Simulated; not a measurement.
How long does r²SCAN take for GaSnSe2?

The system is a crystal of composition GaSnSe2. A run at the r²SCAN level (8 atoms, 12×12×2 k mesh) finished in 74 s, on 1 thread of an Intel Xeon at 2.7 GHz.

Cell: 8 atoms, space group P-3m1, edges of 3.873, 3.873 and 20.326 Å, angles of 90°, 90° and 120°, 33.01 Å³ per atom. Single points with forces and stress, computed with an electronic-structure code. Settings: no spin polarisation. Each one ran with 1 thread of an Intel Xeon at 2.7 GHz.

Method  Basis        k mesh   Gap (eV)  Pressure (GPa)  Largest force (eV/Å)  Wall time
PBE     PAW, 420 eV  6×6×1    1.09      0.0             0.005                 7.0 s
r²SCAN  PAW, 500 eV  12×12×2  1.18      −1.5            0.275                 74 s

No ratio is drawn from the two times, since the runs differ in settings.

The r²SCAN run was launched with:
    dft run input.yaml --threads 1 --pin off --max-ram 2560MiB --backend cpu --events-out ev --progress --plain --runs-dir out

Each time is the wall time of a single run on a host shared with other jobs, which makes it rough. The times of the program are those of a development build of December 2026. Gaps are read on the k mesh, which can miss the band edges. The results hold for the settings shown, and need not be converged.
